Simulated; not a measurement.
# Timings for Si4S4: PBE, PBE0 and more

Si4S4 has 8 atoms, and is taken here as neutral and with spin multiplicity 3, which need not be its ground state. A run at the PBE0-D4/def2-TZVP level (296 basis functions) needed 54 s, on 4 threads of an Intel Xeon 6975P-C (Granite Rapids). Every run below took under a minute.

Neighbour distances: Si–S 2.37 Å. Single points, computed with an electronic-structure code. Settings: def2-TZVP (296 functions); unrestricted; no search from other starts. Each run used 4 threads of an Intel Xeon 6975P-C (Granite Rapids).

| Method | Energy (hartree) | Wall time | Notes |
| --- | --- | --- | --- |
| PBE-D4 | −2749.71059 | 24 s | started from an earlier run |
| r²SCAN-D4 | −2750.70829 | 40 s | started from an earlier run |
| PBE0-D4 | −2749.90507 | 54 s |  |

No ratio to PBE-D4 is drawn for r²SCAN-D4 or PBE0-D4, because of different settings or a start from an earlier run.

The PBE0-D4 run was launched with `dft run in.yaml --threads 4 --pin off --events-out ev --progress --plain --max-ram 4787MiB`.

Times are wall-clock times, each measured once on a shared host, where other jobs can slow it. The times of the program are those of a development build of December 2026. Results belong to these settings; their convergence is not shown here.
